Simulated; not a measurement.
# Timings for CaAl2Si2H4O10: PBE and r²SCAN

The system is a periodic cell of composition CaAl2Si2H4O10. A run at the r²SCAN level (38 atoms, 5×5×2 k mesh) took 1.7 min, on 1 thread of an Intel Xeon 6975P-C (Granite Rapids). Every run below took under five minutes.

Cell: 38 atoms, space group Cmcm, edges of 5.339, 5.339 and 13.266 Å, angles of 90°, 90° and 112.9°, 9.17 Å³ per atom. Single points with forces, stress, populations and field gradients, computed with an electronic-structure code. Settings: a 5×5×2 k mesh; no spin polarisation. Hardware for each run: 1 thread of an Intel Xeon 6975P-C (Granite Rapids).
- PBE (plane waves to 420 eV with PAW): 56 s; gap 5.13 eV, pressure 0.0 GPa, largest force 0.117 eV/Å
- r²SCAN (plane waves to 500 eV with PAW; also fields on a grid): 1.7 min; gap 5.84 eV, pressure −5.7 GPa, largest force 0.529 eV/Å

No ratio is drawn from the two times, since the runs differ in settings.

The r²SCAN run was launched with `dft run input.yaml --threads 1 --pin off --max-ram 2560MiB --backend cpu --events-out ev --progress --plain --runs-dir out`.

Each time is the wall time of a single run on a host shared with other jobs, which makes it rough. The times of the program are those of a development build of December 2026. Gaps are read on the k mesh, which can miss the band edges. Results belong to these settings; their convergence is not shown here.
